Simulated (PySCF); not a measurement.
# The cost of calculations on C3H5F5Si

C3H5F5Si (SMILES FC(F)(F)C(F)(F)C[SiH3]) has 14 atoms, and is taken here as neutral and with spin multiplicity 1. An NMR calculation at the B97-2/pcSseg-1 level (185 basis functions) took 23 s in PySCF, on 1 thread of an Arm Neoverse V2.

Neighbour distances include: Si–C 1.92 Å, C–F 1.33 to 1.36 Å, C–C 1.50 to 1.55 Å, Si–H 1.46 Å. NMR calculations, run with PySCF 2.14.0 (with in-house routines). Settings: pcSseg-1 (185 functions); density fitting. Each one ran with 1 thread of an Arm Neoverse V2.
- BP86 (continuum solvent, water): 12 s; mean C shielding 87.7 ppm, mean H shielding 28.46 ppm, HOMO–LUMO gap 8.19 eV
- B97-2 (continuum solvent, chloroform): 23 s; mean C shielding 96.6 ppm, mean H shielding 28.68 ppm, HOMO–LUMO gap 10.19 eV

No cost ratio is given, since the runs differ in settings.

Each time is the wall time of a single run on a host shared with other jobs, which makes it rough. The results hold for the settings shown, and need not be converged.
